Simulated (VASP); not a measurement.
Timings for N2H7F: PBE and r²SCAN

The system is a periodic cell of composition N2H7F. A run at the r²SCAN level (40 atoms, 3×4×3 k mesh) finished in 43 min in VASP, with 1 MPI rank on an Intel Xeon Platinum 8259CL (Cascade Lake).

Cell: 40 atoms, space group Pca2_1, edges of 8.048, 5.630 and 7.368 Å, angles of 90°, 8.35 Å³ per atom. Single points with forces and stress, computed with VASP 6.6.1. Settings: no spin polarisation.

Method  Basis                  k mesh  Gap (eV)  Pressure (GPa)  Largest force (eV/Å)  Wall time  Hardware                                               Notes
PBE     PAW (F, H, N), 600 eV  2×4×4   4.96      2.2             0.267                 11 min     1 MPI rank, AMD EPYC (Zen 5)
r²SCAN  PAW (F, H, N), 520 eV  3×4×3   5.41      −0.2            0.015                 43 min     1 MPI rank, Intel Xeon Platinum 8259CL (Cascade Lake)  also field gradients

No ratio is drawn from the two times, since the runs differ in hardware and settings. The time of r²SCAN includes a first step with PBE, which took 11 min.

Each step of the r²SCAN run was launched with:
    mpirun -np 1 vasp_std > vasp.out

Times are wall-clock times, each measured once on a host shared with other jobs, which makes it rough. Gaps are read on the k mesh, which can miss the band edges. Results belong to these settings; their convergence is not shown here.
